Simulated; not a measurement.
What LDA and CCSD(T) cost for CH5GaSeSi

CH5GaSeSi (SMILES [SiH3][CH]1[GaH][Se]1) has 9 atoms, and is taken here as neutral and with spin multiplicity 1. A run at the CCSD(T)/def2-TZVPP level (239 basis functions) took 2.3 min, on 4 threads of an AMD EPYC 7R13 (Zen 3). Every run below took under five minutes.

Neighbour distances include: Ga–Se 2.28 Å, C–Se 2.07 Å, Ga–C 1.94 Å, Si–C 1.85 Å. Single points, run with an electronic-structure code. Each run used 4 threads of an AMD EPYC 7R13 (Zen 3).

Method      Basis                       Energy (hartree)  Correlation energy (hartree)  HOMO–LUMO gap (eV)  Dipole (D)  Wall time  Notes
LDA         def2-TZVPP (239 functions)  −4649.02945       –                             3.07                –           1.2 s
revPBE-D4   def2-TZVPP (239 functions)  −4656.64070       –                             3.24                –           1.9 s
B97M-V      def2-TZVPP (239 functions)  −4656.14996       –                             3.51                –           7.0 s
r²SCAN-D4   def2-TZVPP (239 functions)  −4656.95827       –                             3.61                2.44        4.2 s      also forces
HSE06-D4    def2-TZVPP (239 functions)  −4656.31954       –                             4.20                –           3.7 s
PBE0-D4     def2-TZVPP (239 functions)  −4656.32649       –                             4.95                –           3.5 s
r²SCAN0-D4  def2-TZVPP (239 functions)  −4656.91676       –                             5.23                –           5.5 s
B2PLYP      def2-TZVPP (239 functions)  −4656.12399       –                             –                   –           6.0 s      24 frozen orbitals
MP2         def2-QZVPP (455 functions)  −4654.27796       −1.36422                      –                   –           22 s       24 frozen orbitals
RPA@PBE     def2-TZVPP (239 functions)  −4654.02371       −1.28452                      –                   –           4.1 s      24 frozen orbitals
CCSD(T)     def2-TZVPP (239 functions)  −4653.67144       −0.85545                      –                   –           2.3 min    24 frozen orbitals

With matching settings and hardware, B2PLYP/def2-TZVPP took about 5.0 times as long as LDA/def2-TZVPP, RPA@PBE/def2-TZVPP about 3.4 times and CCSD(T)/def2-TZVPP about 120 times. No ratio to LDA/def2-TZVPP is drawn for r²SCAN-D4/def2-TZVPP or MP2/def2-QZVPP, since the runs differ in settings.

The CCSD(T)/def2-TZVPP run was launched with:
    dft run in.yaml --threads 4 --pin off --events-out ev --progress --plain --max-ram 10444MiB

Times are wall-clock times, each measured once on a shared host, where other jobs can slow it. The program was a development build of December 2026, and later builds may differ in speed. Unless noted, its times include a search for a lower state from other starts. The results hold for the settings shown, and need not be converged.
